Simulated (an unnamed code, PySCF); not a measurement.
# The cost of calculations on C3H6S

C3H6S has 10 atoms, and is taken here with a charge of −1 and with spin multiplicity 2. A run at the RPA@PBE/def2-SVP level (90 basis functions) finished in 4.8 s in the unnamed code, on 1 thread of an Arm Neoverse V2.

Neighbour distances: C–S 1.80 to 1.81 Å, C–C 1.48 to 1.50 Å, C–H 1.08 to 1.09 Å. Single points, computed with the unnamed code. Settings: unrestricted. Each one ran with 1 thread of an Arm Neoverse V2.
- HF (pcseg-2, 208 functions): 59 s; energy −514.55894 hartree
- RPA@PBE (def2-SVP, 90 functions; 8 frozen orbitals; no search from other starts): 4.8 s; energy −515.15703 hartree, correlation energy −0.94557 hartree

No cost ratio is given, since the runs differ in settings.

Another geometry was used too. Neighbour distances: C–S 1.81 to 1.82 Å, C–C 1.48 to 1.50 Å, C–H 1.10 Å. Single point, computed with PySCF 2.14.0 (with in-house routines). Settings: ma-def2-TZVP (182 functions); unrestricted; density fitting. ωB97X-D3(BJ) result: energy −516.20211 hartree.

The highest filled level lies above zero in at least one run, where the extra charge is then held only by the finite basis.

The RPA@PBE/def2-SVP run was launched with `dft run in.yaml --threads 1 --pin off --max-ram 3480MiB --events-out events.jsonl --progress --plain --runs-dir runs`.

Times are wall-clock times, each measured once on a host shared with other jobs, which makes it rough. The unnamed code was a development build of December 2026, and later builds may differ in speed. Unless noted, its times include a search for a lower state from other starts. Results belong to these settings; their convergence is not shown here.
